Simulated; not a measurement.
# BeBSiH2OF: results and run times by method

BeBSiH2OF has 7 atoms, and is taken here as neutral and with spin multiplicity 1. A run at the CCSD(T)/def2-TZVP level (161 basis functions) finished in 38 s, on 2 threads of an Arm Neoverse V1.

Neighbour distances include: Si–F 1.65 Å, Si–O 2.19 Å, B–Si 1.95 Å, Be–Si 2.15 Å. Single points, computed with an electronic-structure code. Each one ran with 2 threads of an Arm Neoverse V1.

| Method | Basis | Energy (hartree) | Wall time | Notes |
| --- | --- | --- | --- | --- |
| r²SCAN-D4 | def2-SVP (79 functions) | −505.01058 | 1.3 s | no search from other starts |
| HF | STO-3G (31 functions) | −497.51364 | 0.12 s |  |

No cost ratio is given, since the runs differ in settings.

Another geometry was used too. Neighbour distances include: Si–F 1.64 Å, Si–O 2.16 Å, B–Si 2.01 Å, Be–Si 2.35 Å. Single point, computed with an electronic-structure code. Settings: def2-TZVP (161 functions). CCSD(T) (8 frozen orbitals) took 38 s on 2 threads of an Arm Neoverse V1. Result: energy −504.69686 hartree, correlation energy −0.81470 hartree.

The CCSD(T)/def2-TZVP run was launched with `dft run input.yaml --threads 2 --pin off --max-ram 4350MiB --events-out events.jsonl --progress --plain --runs-dir runs`.

Each time is the wall time of a single run on a shared host, where other jobs can slow it. The program was a development build of December 2026, and later builds may differ in speed. Unless noted, its times include a search for a lower state from other starts. The results hold for the settings shown, and need not be converged.
